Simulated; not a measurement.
# The cost of calculations on C2H4F3Si

C2H4F3Si (SMILES C[CH][Si](F)(F)F) has 10 atoms, and is taken here as neutral and with spin multiplicity 2. A run at the CCSD(T)/def2-SVP level (108 basis functions) needed 72 s, on 2 threads of an Arm Neoverse V1.

Neighbour distances: Si–F 1.61 Å, Si–C 1.82 Å, C–C 1.49 Å, C–H 1.10 to 1.11 Å. Single points, run with an electronic-structure code. Settings: unrestricted. Each one ran with 2 threads of an Arm Neoverse V1.

| Method | Basis | Energy (hartree) | Correlation energy (hartree) | Dipole (D) | Wall time | Notes |
| --- | --- | --- | --- | --- | --- | --- |
| PBE0 | def2-SVPD (165 functions) | −666.93247 | – | 3.22 | 11 s | also forces |
| MP2 | def2-TZVPP (253 functions) | −666.85765 | −1.17248 | – | 13 s | 10 frozen orbitals |
| CCSD(T) | def2-SVP (108 functions) | −666.04583 | −0.95334 | – | 72 s | 10 frozen orbitals |

No ratio to PBE0/def2-SVPD is drawn for MP2/def2-TZVPP or CCSD(T)/def2-SVP, since the runs differ in settings.

Another geometry was used too. Neighbour distances: Si–F 1.59 Å, Si–C 1.83 Å, C–C 1.48 Å, C–H 1.08 to 1.09 Å. Single point, run with an electronic-structure code. Settings: def2-SVP (108 functions); unrestricted; no search from other starts. r²SCAN-D4 took 4.2 s on 2 threads of an Arm Neoverse V1. Result: energy −667.20452 hartree.

The CCSD(T)/def2-SVP run was launched with `dft run input.yaml --threads 2 --pin off --max-ram 4350MiB --events-out events.jsonl --progress --plain --runs-dir runs`.

Times are wall-clock times, each measured once on a shared host, where other jobs can slow it. The times of the program are those of a development build of December 2026. Unless noted, its times include a search for a lower state from other starts. Results belong to these settings; their convergence is not shown here.
